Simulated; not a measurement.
# Timings for SnPH2O: HF and r²SCAN

SnPH2O has 5 atoms, and is taken here with a charge of +1 and with spin multiplicity 3, which need not be its ground state. A run at the r²SCAN-D4/def2-SVP level (68 basis functions) finished in 7.2 s, on 1 thread of an Intel Xeon at 2.5 GHz (Skylake/Cascade Lake). Every run below took under a minute.

Neighbour distances: Sn–O 2.00 Å, P–O 1.57 Å. No bond of normal length joins SnPO, H and H, which come within 0.87 Å. Single points, computed with an electronic-structure code. Settings: unrestricted. Each run used 1 thread of an Intel Xeon at 2.5 GHz (Skylake/Cascade Lake).
- r²SCAN-D4 (def2-SVP, 68 functions; no search from other starts; core potential): 7.2 s; energy −631.60900 hartree
- HF (STO-3G, 43 functions): 36 s; energy −6374.98703 hartree

No cost ratio is given, since the runs differ in settings. ⟨S²⟩ of the unrestricted determinant reaches 2.44, against 2.00 for a pure spin state. A busy host probably lengthened the run of HF/STO-3G.

The r²SCAN-D4/def2-SVP run was launched with `dft run input.yaml --threads 1 --pin off --max-ram 2610MiB --events-out events.jsonl --progress --plain --runs-dir runs`.

Each time is the wall time of a single run on a shared host, where other jobs can slow it. The times of the program are those of a development build of December 2026. Unless noted, its times include a search for a lower state from other starts. Results belong to these settings; their convergence is not shown here.
